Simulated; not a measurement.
# Timings for C3H9BSi: PBE, CCSD(T) and more

C3H9BSi has 14 atoms, and is taken here as neutral and with spin multiplicity 1. A run at the CCSD(T)/def2-SVP level (119 basis functions) finished in 4.8 s, on 2 threads of an Intel Xeon 6975P-C (Granite Rapids).

Neighbour distances at the start include: Si–C 1.79 to 1.89 Å, C–C 1.52 Å, B–C 1.54 to 1.60 Å, Si–H 1.41 to 1.50 Å. Geometry optimisations, computed with an electronic-structure code.

| Method | Basis | Energy (hartree) | Dipole (D) | Wall time | Hardware | Notes |
| --- | --- | --- | --- | --- | --- | --- |
| PBE-D4 | def2-SVP (119 functions) | −433.51987 | 0.61 | 27 s | 2 threads, Intel Xeon Platinum 8259CL (Cascade Lake) |  |
| CAM-B3LYP-D4 | STO-3G (38 functions) | −428.92200 | 0.38 | 51 s | 1 thread, Intel Xeon Platinum 8375C (Ice Lake) | unrestricted |

No ratio is drawn from the two times, since the runs differ in hardware and settings.

Another geometry was used too. Neighbour distances include: Si–C 1.89 to 1.90 Å, C–C 1.54 Å, B–C 1.57 Å, Si–H 1.50 Å. Single points, run with an electronic-structure code. Each run used 2 threads of an Intel Xeon 6975P-C (Granite Rapids).

| Method | Basis | Energy (hartree) | Correlation energy (hartree) | Wall time | Notes |
| --- | --- | --- | --- | --- | --- |
| MP2 | def2-TZVPP (292 functions) | −433.26298 | −0.73968 | 5.1 s | 9 frozen orbitals |
| CCSD(T) | def2-SVP (119 functions) | −432.95835 | −0.69073 | 4.8 s | 9 frozen orbitals |

No cost ratio is given, since the runs differ in settings.

Neighbour distances at the start include: Si–C 1.90 to 1.91 Å, C–C 1.55 Å, B–C 1.57 to 1.58 Å, Si–H 1.51 Å. Geometry optimisation, run with an electronic-structure code. Settings: def2-SVP (119 functions). r²SCAN-D4 took 40 s on 1 thread of an Intel Xeon Platinum 8488C (Sapphire Rapids). Result: energy −433.76058 hartree, dipole 0.61 D.

The CCSD(T)/def2-SVP run was launched with `dft run input.yaml --threads 2 --pin off --max-ram 4350MiB --events-out events.jsonl --progress --plain --runs-dir runs`.

Times are wall-clock times, each measured once on a host shared with other jobs, which makes it rough. The times of the program are those of a development build of December 2026. Unless noted, its times include a search for a lower state from other starts. Results belong to these settings; their convergence is not shown here.
